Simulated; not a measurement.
# Timings for C3H9PSSi: r²SCAN, CCSD(T) and more

C3H9PSSi (SMILES C=C(C)S[SiH2]P) has 15 atoms, and is taken here as neutral and with spin multiplicity 1. A run at the CCSD(T)/def2-SVP level (141 basis functions) finished in 15 s, on 4 threads of an Intel Xeon Platinum 8259CL (Cascade Lake).

Neighbour distances include: Si–S 2.16 Å, Si–P 2.26 Å, C–S 1.79 Å, C–C 1.34 to 1.50 Å. Single points, computed with an electronic-structure code. Hardware for each run: 4 threads of an Intel Xeon Platinum 8259CL (Cascade Lake).

| Method | Basis | Energy (hartree) | Correlation energy (hartree) | Wall time | Notes |
| --- | --- | --- | --- | --- | --- |
| MP2 | def2-TZVPP (345 functions) | −1147.08802 | −0.96213 | 11 s | 18 frozen orbitals |
| CCSD(T) | def2-SVP (141 functions) | −1146.51603 | −0.87943 | 15 s | 18 frozen orbitals |

No ratio is drawn from the two times, since the runs differ in settings.

Another geometry was used too. Neighbour distances include: Si–S 2.16 Å, Si–P 2.24 Å, C–S 1.78 Å, C–C 1.32 to 1.49 Å. Single point, computed with an electronic-structure code. Settings: def2-SVP (141 functions); no search from other starts. r²SCAN-D4 took 2.6 s on 4 threads of an Intel Xeon Platinum 8259CL (Cascade Lake). Result: energy −1148.21224 hartree.

The CCSD(T)/def2-SVP run was launched with `dft run input.yaml --threads 4 --pin off --max-ram 7830MiB --events-out events.jsonl --progress --plain --runs-dir runs`.

Each time is the wall time of a single run on a host shared with other jobs, which makes it rough. The program was a development build of December 2026, and later builds may differ in speed. Unless noted, its times include a search for a lower state from other starts. Results belong to these settings; their convergence is not shown here.
